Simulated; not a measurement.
# LaZn2: results and run times by method

The system is a crystal of composition LaZn2. A relaxation of cell and atoms at the r²SCAN level (6 atoms, 6×6×6 k mesh) took 2.8 min, on 2 threads of an Arm Neoverse V1.

Starting cell: 6 atoms, space group Imma, edges of 5.914 Å, angles of 133.4°, 99.8° and 98.1°, 23.00 Å³ per atom. Relaxations of cell and atoms, run with an electronic-structure code. Settings: no spin polarisation.

| Method | Basis | k mesh | Relaxed volume (Å³/atom) | Gap (eV) | Wall time | Hardware | Notes |
| --- | --- | --- | --- | --- | --- | --- | --- |
| PBE | PAW, 420 eV | 10×10×10 | 22.61 | none | 1.9 min | 4 threads, Arm Neoverse V2 | also fields on a grid |
| r²SCAN | PAW (an earlier set), 500 eV | 6×6×6 | 22.12 | none | 2.8 min | 2 threads, Arm Neoverse V1 |  |

No ratio is drawn from the two times, since the runs differ in hardware and settings.

The r²SCAN run was launched with `dft run input.yaml --threads 2 --pin off --max-ram 5632MiB --backend cpu --events-out ev --progress --plain --runs-dir out`.

Times are wall-clock times, each measured once on a host shared with other jobs, which makes it rough. The program was a development build of December 2026, and later builds may differ in speed. The results hold for the settings shown, and need not be converged.
